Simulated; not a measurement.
# The cost of calculations on BSi63C63

The system is a supercell of composition BSi63C63 with a charge of +1 per cell. A run at the HSE06 level (127 atoms, 1×1×1 shifted k mesh) finished in 23 s, on one NVIDIA H100 GPU and 4 threads of an AMD EPYC 7R13 (Zen 3), building on an earlier run.

Cell: 127 atoms, edges of 12.388 Å, angles of 60°, 10.58 Å³ per atom. Single points with forces, computed with an electronic-structure code. Settings: no spin polarisation. Each one ran with one NVIDIA H100 GPU and 4 threads of an AMD EPYC 7R13 (Zen 3).

| Method | Basis | k mesh | Gap (eV) | Largest force (eV/Å) | Wall time | Notes |
| --- | --- | --- | --- | --- | --- | --- |
| PBE | PAW (an earlier set), 420 eV | 2×2×2 shifted | 1.76 | 0.150 | 11 s | started from an earlier run; also populations and analysis of states |
| r²SCAN | PAW (an earlier set), 500 eV | 2×2×2 shifted | 2.10 | 0.144 | 5.1 s |  |
| HSE06 | PAW (an earlier set), 420 eV | 1×1×1 shifted | 2.65 | 0.156 | 23 s | started from an earlier run; also populations and analysis of states |

No ratio to PBE is drawn for r²SCAN or HSE06, since the runs differ in settings.

Each time is the wall time of a single run on a host shared with other jobs, which makes it rough. Other jobs may have used the GPU too. The times of the program are those of a development build of December 2026. Gaps lie between the cell's highest filled and lowest empty level on the k mesh. Results belong to these settings; their convergence is not shown here.
